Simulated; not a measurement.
The cost of calculations on C2H6NaSi

C2H6NaSi has 10 atoms, and is taken here with a charge of +1 and with spin multiplicity 1. A run at the r²SCAN-D4/def2-SVP level (91 basis functions) needed 1.3 s, on 2 threads of an Intel Xeon at 2.7 GHz. Every run below took under ten seconds.

Neighbour distances include: Si–C 1.92 Å, C–C 1.53 Å, Si–H 1.64 Å, Na–H 2.41 Å. Single points, run with an electronic-structure code. Each one ran with 2 threads of an Intel Xeon at 2.7 GHz.

Method     Basis                    Energy (hartree)  Wall time  Notes
r²SCAN-D4  def2-SVP (91 functions)  −531.02984        1.3 s      no search from other starts
HF         STO-3G (34 functions)    −523.63653        0.23 s

No cost ratio is given, since the runs differ in settings.

The r²SCAN-D4/def2-SVP run was launched with:
    dft run input.yaml --threads 2 --pin off --max-ram 4350MiB --events-out events.jsonl --progress --plain --runs-dir runs

Each time is the wall time of a single run on a host shared with other jobs, which makes it rough. The times of the program are those of a development build of December 2026. Unless noted, its times include a search for a lower state from other starts. The results hold for the settings shown, and need not be converged.
